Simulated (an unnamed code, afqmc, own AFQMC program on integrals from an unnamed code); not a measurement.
The cost of calculations on VNH2

VNH2 has 4 atoms, and is taken here with a charge of +1 and with spin multiplicity 4, which need not be its ground state. A run at the CCSDT(Q)/def2-SVP level (55 basis functions) took 3.7 min in the unnamed code, on 1 thread of an Arm Neoverse V1. Every run below took under five minutes.

Neighbour distances: V–N 2.19 Å, N–H 1.02 Å. Single points, computed with the unnamed code.

Method    Basis                    Energy (hartree)  Correlation energy (hartree)  Wall time  Hardware                                           Notes
PBE       def2-SVP (55 functions)  −999.17096        –                             28 s       1 thread, Arm Neoverse V1                          unrestricted
r²SCAN    def2-SVP (55 functions)  −999.41506        –                             35 s       1 thread, AMD EPYC 7R13 (Zen 3)                    unrestricted
HF        def2-SVP (55 functions)  −998.12399        –                             11 s       1 thread, Arm Neoverse V1                          unrestricted
B3LYP     def2-SVP (55 functions)  −999.48573        –                             33 s       1 thread, Arm Neoverse V1                          unrestricted
PBE0      def2-SVP (55 functions)  −999.19834        –                             19 s       1 thread, AMD EPYC 7R13 (Zen 3)                    unrestricted
r²SCAN0   def2-SVP (55 functions)  −999.38258        –                             1.7 min    1 thread, Arm Neoverse V1                          unrestricted
PBE-QIDH  def2-SVP (55 functions)  −998.92685        –                             70 s       1 thread, Arm Neoverse V1                          10 frozen orbitals; unrestricted
MP2       6-31G (42 functions)     −998.40052        −0.21756                      12 s       1 thread, Arm Neoverse V1                          no frozen orbitals; unrestricted; also forces
RPA@PBE   def2-SVP (55 functions)  −998.48183        −0.43398                      30 s       1 thread, Arm Neoverse V1                          10 frozen orbitals; unrestricted
CCSD      def2-SVP (55 functions)  −998.31618        −0.23133                      1.5 s      1 thread, Arm Neoverse V1                          10 frozen orbitals; restricted open-shell; no search from other starts
CCSDT(Q)  def2-SVP (55 functions)  −998.35030        −0.25722                      3.7 min    1 thread, Arm Neoverse V1                          10 frozen orbitals; unrestricted
CCSDT(Q)  def2-SVP (55 functions)  −998.35030        −0.25722                      24 s       1 × NVIDIA H100 + 1 thread, AMD EPYC 7R13 (Zen 3)  10 frozen orbitals; unrestricted

No ratio to PBE/def2-SVP is drawn for the higher levels, because of different hardware or settings or searches for a lower state. Some correlated runs don't start from the lowest Hartree–Fock determinant. ⟨S²⟩ of the unrestricted determinant reaches 4.74, against 3.75 for a pure spin state. The T1 diagnostic reaches 0.081, so coupled cluster is less dependable here than usual.

The geometry is the same as above. Single point, run with afqmc (an in-house AFQMC program). Settings: def2-SVP (55 functions); unrestricted; 11 correlated electrons; integrals made beforehand. AFQMC/HF (phaseless, with the HF trial state; statistical error 0.98 millihartree) result: energy −998.35318 hartree.

The CCSDT(Q)/def2-SVP (CPU) run was launched with:
    dft run in.yaml --threads 1 --pin off --events-out ev --progress --plain --max-ram 2393MiB

Each time is the wall time of a single run on a host shared with other jobs, which makes it rough. Other jobs may have used the GPU too. The unnamed code was a development build of December 2026, and later builds may differ in speed. Unless noted, its times include a search for a lower state from other starts. Results belong to these settings; their convergence is not shown here.
